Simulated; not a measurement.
CPt: results and run times by method

CPt has 2 atoms, and is taken here with a charge of +1 and with spin multiplicity 6, which need not be its ground state. A run at the CCSDT(Q)/def2-SVP level (46 basis functions) needed 2.6 min, on 1 thread of an Intel Xeon at 2.5 GHz. Every run below took under five minutes.

Neighbour distances: Pt–C 1.83 Å. Single points, run with an electronic-structure code. Settings: def2-SVP (46 functions); unrestricted; core potential. Hardware for each run: 1 thread of an Intel Xeon at 2.5 GHz.

Method    Energy (hartree)  Correlation energy (hartree)  Wall time  Notes
PBE       −156.74824        –                             12 s
r²SCAN    −156.80420        –                             13 s       also forces
HF        −155.75674        –                             6.6 s
B3LYP     −156.79533        –                             7.0 s
BHLYP     −156.60586        –                             6.0 s
r²SCANh   −156.77917        –                             8.0 s
B2PLYP    −156.47777        –                             8.5 s      5 frozen orbitals
RPA@PBE   −156.11613        −0.38956                      17 s       5 frozen orbitals
CCSD(T)   −156.00701        −0.25027                      58 s       5 frozen orbitals; also forces
CCSDT(Q)  −156.00806        −0.25132                      2.6 min    5 frozen orbitals

No ratio to PBE is drawn for the higher levels, because of different settings or searches for a lower state. CCSDT(Q) lies 1.05 millihartree below CCSD(T). A busy host probably lengthened several of these runs.

The CCSDT(Q) run was launched with:
    dft run in.yaml --threads 1 --pin off --events-out ev --progress --plain --max-ram 2393MiB

Each time is the wall time of a single run on a host shared with other jobs, which makes it rough. The times of the program are those of a development build of December 2026. Unless noted, its times include a search for a lower state from other starts. Results belong to these settings; their convergence is not shown here.
